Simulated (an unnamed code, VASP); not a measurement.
# Timings for Y2Pb: PBE and r²SCAN

The system is a crystal of composition Y2Pb. A run at the r²SCAN level (3 atoms, 12×12×12 k mesh) needed 56 min in VASP, with 1 MPI rank on an Intel Xeon (Emerald Rapids).

Starting cell: 3 atoms, space group R-3m, edges of 6.555 Å, angles of 36°, 29.06 Å³ per atom. Relaxation of cell and atoms, run with the unnamed code. Settings: plane waves to 420 eV with PAW; a 6×6×6 k mesh; no spin polarisation; PBE. Result: relaxed volume 34.70 Å³/atom, no gap.

Another cell: 3 atoms, space group R-3m, edges of 6.533 Å, angles of 40.1°, 34.72 Å³ per atom. Single point with forces and stress, computed with VASP 6.6.1. Settings: plane waves to 520 eV with PAW (Pb_d, Y_sv); a 12×12×12 k mesh; no spin polarisation. r²SCAN took 56 min with 1 MPI rank on an Intel Xeon (Emerald Rapids). Result: no gap, pressure −0.1 GPa, largest force 0.006 eV/Å.

The time of r²SCAN includes a first step with PBE, which took 9.8 min.

Each step of the r²SCAN run was launched with `mpirun -np 1 vasp_std > vasp.out`.

Times are wall-clock times, each measured once on a host shared with other jobs, which makes it rough. The unnamed code was a development build of December 2026. The results hold for the settings shown, and need not be converged.
